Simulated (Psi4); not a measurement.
# Be2H2Cl2: results and run times by method

Be2H2Cl2 has 6 atoms, and is taken here with a charge of −1 and with spin multiplicity 2. A run at the ωB97M-V/6-311+G** level (116 basis functions) needed 76 s in Psi4, on 1 thread of an Intel Xeon 6975P-C (Granite Rapids). Every run below took under five minutes.

Neighbour distances: Be–Cl 1.79 Å, Be–Be 2.02 Å, Be–H 1.47 to 1.49 Å. Single points, computed with Psi4 1.11. Settings: 6-311+G** (116 functions); unrestricted. Hardware for each run: 1 thread of an Intel Xeon 6975P-C (Granite Rapids).

| Method | Energy (hartree) | Wall time |
| --- | --- | --- |
| CAM-B3LYP | −951.30736 | 23 s |
| ωB97M-V | −951.23430 | 76 s |
| ωB97X | −951.28859 | 22 s |

No ratio to CAM-B3LYP is drawn for ωB97X, since the runs differ in settings. The highest filled level lies above zero in at least one run, where the extra charge is then held only by the finite basis.

The ωB97M-V run was launched with `psi4 -i be2cl2h2.in -o be2cl2h2.out -n 1`.

Each time is the wall time of a single run on a host shared with other jobs, which makes it rough. Results belong to these settings; their convergence is not shown here.
